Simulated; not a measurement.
# What PBE and HSE06 cost for Al7P8H24

Al7P8H24 has 39 atoms, and is taken here as neutral and with spin multiplicity 2. A run at the HSE06-D4/def2-TZVP level (699 basis functions) needed 25 s, on one NVIDIA H100 GPU and 2 threads of an AMD EPYC 7R13 (Zen 3), building on an earlier run.

Neighbour distances: Al–P 2.34 to 2.48 Å, P–H 1.42 to 1.43 Å, Al–H 1.58 to 1.59 Å. Single points, run with an electronic-structure code. Settings: def2-TZVP (699 functions); unrestricted; no search from other starts; density fitting. Each run used one NVIDIA H100 GPU and 2 threads of an AMD EPYC 7R13 (Zen 3).
- PBE-D4 (started from an earlier run): 14 s; energy −4440.41769 hartree
- HSE06-D4 (started from an earlier run): 25 s; energy −4440.73635 hartree
- PBE0-D4: 22 s; energy −4440.83783 hartree

No ratio to PBE-D4 is drawn for HSE06-D4 or PBE0-D4, because of different settings or a start from an earlier run.

The HSE06-D4 run was launched with `dft run in.yaml --threads 2 --pin off --events-out ev --progress --plain --max-ram 32768MiB --backend cuda --devices 0, --max-vram 18GiB`.

Each time is the wall time of a single run on a shared host, where other jobs can slow it. Other jobs may have used the GPU too. The program was a development build of December 2026, and later builds may differ in speed. Results belong to these settings; their convergence is not shown here.
